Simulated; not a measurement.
# The cost of calculations on GaSnAsH6O

GaSnAsH6O (SMILES [OH][SnH2][GaH][AsH2]) has 10 atoms, and is taken here as neutral and with spin multiplicity 1. A run at the CCSD(T)/def2-SVP level (134 basis functions) took 16 s, on 4 threads of an AMD EPYC 9R14 (Zen 4). Every run below took under a minute.

Neighbour distances include: Ga–Sn 2.62 Å, Ga–As 2.42 Å, Sn–O 1.98 Å, Sn–H 1.72 Å. Single points, run with an electronic-structure code. Settings: core potential. Each one ran with 4 threads of an AMD EPYC 9R14 (Zen 4).

| Method | Basis | Energy (hartree) | Correlation energy (hartree) | HOMO–LUMO gap (eV) | Dipole (D) | Wall time | Notes |
| --- | --- | --- | --- | --- | --- | --- | --- |
| LDA | def2-TZVPP (261 functions) | −4446.68025 | – | 3.08 | – | 1.3 s |  |
| BLYP-D4 | def2-TZVPP (261 functions) | −4453.97483 | – | 3.06 | – | 2.1 s |  |
| B97M-V | def2-TZVPP (261 functions) | −4453.11533 | – | 3.39 | – | 7.5 s |  |
| r²SCAN-D4 | def2-TZVPP (261 functions) | −4453.94194 | – | 3.54 | 1.30 | 4.0 s | also forces |
| HSE06-D4 | def2-TZVPP (261 functions) | −4453.31595 | – | 4.08 | – | 3.9 s |  |
| PBE0-D4 | def2-TZVPP (261 functions) | −4453.32074 | – | 4.82 | – | 3.5 s |  |
| r²SCANh-D4 | def2-TZVPP (261 functions) | −4453.90899 | – | 4.15 | – | 5.5 s |  |
| B2PLYP | def2-TZVPP (261 functions) | −4452.91399 | – | – | – | 6.0 s | 23 frozen orbitals |
| MP2 | def2-TZVPP (261 functions) | −4450.28664 | −1.07742 | – | – | 4.3 s | 23 frozen orbitals |
| RPA@PBE | def2-TZVPP (261 functions) | −4450.77310 | −1.65292 | – | – | 5.5 s | 23 frozen orbitals |
| CCSD(T) | def2-SVP (134 functions) | −4449.37585 | −0.80792 | – | – | 16 s | 23 frozen orbitals |

At the same numerical settings on the same kind of machine, B2PLYP/def2-TZVPP took about 4.6 times as long as LDA/def2-TZVPP, MP2/def2-TZVPP about 3.3 times and RPA@PBE/def2-TZVPP about 4.2 times. No ratio to LDA/def2-TZVPP is drawn for r²SCAN-D4/def2-TZVPP or CCSD(T)/def2-SVP, since the runs differ in settings.

The CCSD(T)/def2-SVP run was launched with `dft run in.yaml --threads 4 --pin off --events-out ev --progress --plain --max-ram 10444MiB`.

Times are wall-clock times, each measured once on a shared host, where other jobs can slow it. The program was a development build of December 2026, and later builds may differ in speed. Unless noted, its times include a search for a lower state from other starts. The results hold for the settings shown, and need not be converged.
